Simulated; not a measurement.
# How long does CCSD(T) take for B4P4?

B4P4 has 8 atoms, and is taken here with a charge of −1 and with spin multiplicity 2. A run at the CCSD(T)/def2-SVPD level (176 basis functions) took 4.7 min, on 4 threads of an Arm Neoverse N1, building on an earlier run. Every run below took under five minutes.

Neighbour distances: P–P 2.32 to 2.33 Å, B–P 1.91 to 2.02 Å, B–B 1.60 to 1.98 Å. Single points, computed with an electronic-structure code. Settings: unrestricted; no search from other starts; started from an earlier run. Each one ran with 4 threads of an Arm Neoverse N1.

| Method | Basis | Energy (hartree) | Correlation energy (hartree) | Wall time | Notes |
| --- | --- | --- | --- | --- | --- |
| PBE-D4 | def2-TZVPD (320 functions) | −1464.18906 | – | 23 s | also forces |
| r²SCAN-D4 | def2-TZVPD (320 functions) | −1464.77621 | – | 43 s |  |
| PBE0-D4 | def2-TZVPD (320 functions) | −1464.30299 | – | 57 s |  |
| B2PLYP | def2-TZVPD (320 functions) | −1464.31731 | – | 43 s | 24 frozen orbitals |
| CCSD(T) | def2-SVPD (176 functions) | −1462.08505 | −0.95470 | 4.7 min | 24 frozen orbitals |

No ratio to PBE-D4/def2-TZVPD is drawn for the higher levels, since the runs differ in settings.

The CCSD(T)/def2-SVPD run was launched with `dft run in.yaml --threads 4 --pin off --events-out ev --progress --plain --max-ram 4787MiB`.

Each time is the wall time of a single run on a shared host, where other jobs can slow it. The times of the program are those of a development build of December 2026. Results belong to these settings; their convergence is not shown here.
